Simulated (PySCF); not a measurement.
# The cost of calculations on CH3Cl4Si

CH3Cl4Si (SMILES ClC[SiH-](Cl)(Cl)Cl) has 9 atoms, and is taken here with a charge of −1 and with spin multiplicity 1. An NMR calculation at the PBE0/pcSseg-1 level (152 basis functions) took 13 s in PySCF, on 1 thread of an Intel Xeon Platinum 8488C (Sapphire Rapids). Every run below took under a minute.

Neighbour distances include: Si–Cl 2.19 to 2.27 Å, C–Cl 1.80 Å, Si–C 1.93 Å, Si–H 1.49 Å. NMR calculation, run with PySCF 2.14.0 (with in-house routines). Settings: pcSseg-1 (152 functions); density fitting. PBE0 took 13 s on 1 thread of an Intel Xeon Platinum 8488C (Sapphire Rapids). Result: mean C shielding 128.2 ppm, mean H shielding 27.22 ppm, HOMO–LUMO gap 7.72 eV.

The geometry is the same as above. Single point, computed with PySCF 2.14.0 (with in-house routines). Settings: ma-def2-SVP (143 functions); density fitting; continuum solvent, dichloromethane. ωB97X-D3(BJ) took 5.5 s on 1 thread of an Intel Xeon Platinum 8488C (Sapphire Rapids). Result: energy −2169.89322 hartree, HOMO–LUMO gap 11.13 eV.

Times are wall-clock times, each measured once on a shared host, where other jobs can slow it. Results belong to these settings; their convergence is not shown here.
